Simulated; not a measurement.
# KPbF3 at 3 levels of theory: results, times and hardware

The system is a crystal of composition KPbF3. A run at the HSE06 level (5 atoms, 4×4×4 k mesh) took 56 s, on 2 threads of an Arm Neoverse V2.

Cell: 5 atoms, space group Pm-3m, edges of 4.783 Å, angles of 90°, 21.89 Å³ per atom. Single points with forces and stress, run with an electronic-structure code. Settings: no spin polarisation.

| Method | Basis | k mesh | Gap (eV) | Pressure (GPa) | Wall time | Hardware | Notes |
| --- | --- | --- | --- | --- | --- | --- | --- |
| PBE | PAW, 420 eV | 6×6×6 | 2.80 | 1.7 | 2.0 s | 2 threads, Arm Neoverse V2 | also bands on a path |
| r²SCAN | PAW, 500 eV | 4×4×4 | 3.19 | 0.0 | 1.8 s | 4 threads, Arm Neoverse V1 |  |
| HSE06 | PAW, 420 eV | 4×4×4 | 3.78 | 0.8 | 56 s | 2 threads, Arm Neoverse V2 | also bands on a path |

No ratio to PBE is drawn for r²SCAN or HSE06, since the runs differ in hardware or settings.

The HSE06 run was launched with `dft run input.yaml --threads 2 --pin off --max-ram 2211MiB --backend cpu --events-out ev --progress --plain --runs-dir out`.

Each time is the wall time of a single run on a host shared with other jobs, which makes it rough. The program was a development build of December 2026, and later builds may differ in speed. Gaps are read on the k mesh, which can miss the band edges. Results belong to these settings; their convergence is not shown here.
